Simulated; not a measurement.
# What HF and r²SCAN cost for MgAlPNH2

MgAlPNH2 has 6 atoms, and is taken here with a charge of +1 and with spin multiplicity 1. A run at the r²SCAN-D4/def2-SVP level (78 basis functions) needed 8.1 s, on 1 thread of an AMD EPYC (Zen 3). Every run below took under ten seconds.

Neighbour distances include: Al–P 2.32 Å, Mg–P 2.47 Å, Mg–Al 2.84 Å, P–N 1.74 Å. Single points, computed with an electronic-structure code. Each run used 1 thread of an AMD EPYC (Zen 3).
- r²SCAN-D4 (def2-SVP, 78 functions; no search from other starts): 8.1 s; energy −839.14133 hartree
- HF (STO-3G, 34 functions): 1.6 s; energy −827.75630 hartree

No ratio is drawn from the two times, since the runs differ in settings. A busy host probably lengthened the run of r²SCAN-D4/def2-SVP.

The r²SCAN-D4/def2-SVP run was launched with `dft run input.yaml --threads 1 --pin off --max-ram 2610MiB --events-out events.jsonl --progress --plain --runs-dir runs`.

Each time is the wall time of a single run on a host shared with other jobs, which makes it rough. The program was a development build of December 2026, and later builds may differ in speed. Unless noted, its times include a search for a lower state from other starts. Results belong to these settings; their convergence is not shown here.
